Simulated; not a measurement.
# How long does RPA@HF take for CH3ClFInS?

CH3ClFInS (SMILES F[CH2][In]([SH])[Cl]) has 8 atoms, and is taken here as neutral and with spin multiplicity 3, which need not be its ground state. A run at the RPA@HF/def2-TZVP level (204 basis functions) finished in 53 s, on 4 threads of an Intel Xeon Platinum 8175M (Skylake). Every run below took under a minute.

Neighbour distances include: In–Cl 2.33 Å, In–S 2.37 Å, In–C 2.17 Å, C–F 1.38 Å. Single points, run with an electronic-structure code. Each one ran with 4 threads of an Intel Xeon Platinum 8175M (Skylake).

| Method | Basis | Energy (hartree) | Correlation energy (hartree) | Wall time | Notes |
| --- | --- | --- | --- | --- | --- |
| B3LYP-D3(BJ) | STO-3G (58 functions) | −6671.59474 | – | 5.5 s | restricted open-shell |
| ωB97 | def2-mTZVPP (148 functions) | −1188.24137 | – | 23 s | unrestricted; core potential |
| RPA@HF | def2-TZVP (204 functions) | −1186.24928 | −0.96066 | 53 s | 21 frozen orbitals; unrestricted; core potential |

No ratio to B3LYP-D3(BJ)/STO-3G is drawn for RPA@HF/def2-TZVP, since the runs differ in settings.

The RPA@HF/def2-TZVP run was launched with `dft run in.yaml --threads 4 --pin off --events-out ev --progress --plain --max-ram 10444MiB`.

Each time is the wall time of a single run on a host shared with other jobs, which makes it rough. The times of the program are those of a development build of December 2026. Unless noted, its times include a search for a lower state from other starts. The results hold for the settings shown, and need not be converged.
